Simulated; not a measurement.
# How long does B2PLYP take for C14H14O2Ru?

C14H14O2Ru has 31 atoms, and is taken here with a charge of −1 and with spin multiplicity 2. A run at the B2PLYP/def2-TZVP level (620 basis functions) took 13 s, on one NVIDIA H100 GPU and 2 threads of an AMD EPYC 7R13 (Zen 3), building on an earlier run. Every run below took under a minute.

Neighbour distances: Ru–C 2.16 to 2.19 Å, C–O 1.23 Å, C–C 1.43 to 1.52 Å, C–H 1.10 to 1.11 Å. Single points, computed with an electronic-structure code. Settings: def2-TZVP (620 functions); unrestricted; no search from other starts; density fitting; core potential. Each one ran with one NVIDIA H100 GPU and 2 threads of an AMD EPYC 7R13 (Zen 3).
- BLYP-D4 (started from an earlier run): 7.5 s; energy −787.39423 hartree
- PBE-D4 (started from an earlier run): 8.0 s; energy −786.84658 hartree
- r²SCAN-D4 (started from an earlier run): 9.0 s; energy −787.29739 hartree
- HF (started from an earlier run): 7.5 s; energy −782.34087 hartree
- PBE0-D4: 14 s; energy −786.83031 hartree
- B2PLYP (16 frozen orbitals; started from an earlier run): 13 s; energy −786.89780 hartree

No ratio to PBE-D4 is drawn for r²SCAN-D4, PBE0-D4 or B2PLYP, because of different settings or a start from an earlier run. The highest filled level lies above zero in at least one run, where the extra charge is then held only by the finite basis.

The B2PLYP run was launched with `dft run in.yaml --threads 2 --pin off --events-out ev --progress --plain --max-ram 22528MiB --backend cuda --devices 0, --max-vram 18GiB`.

Times are wall-clock times, each measured once on a shared host, where other jobs can slow it. Other jobs may have used the GPU too. The program was a development build of December 2026, and later builds may differ in speed. Results belong to these settings; their convergence is not shown here.
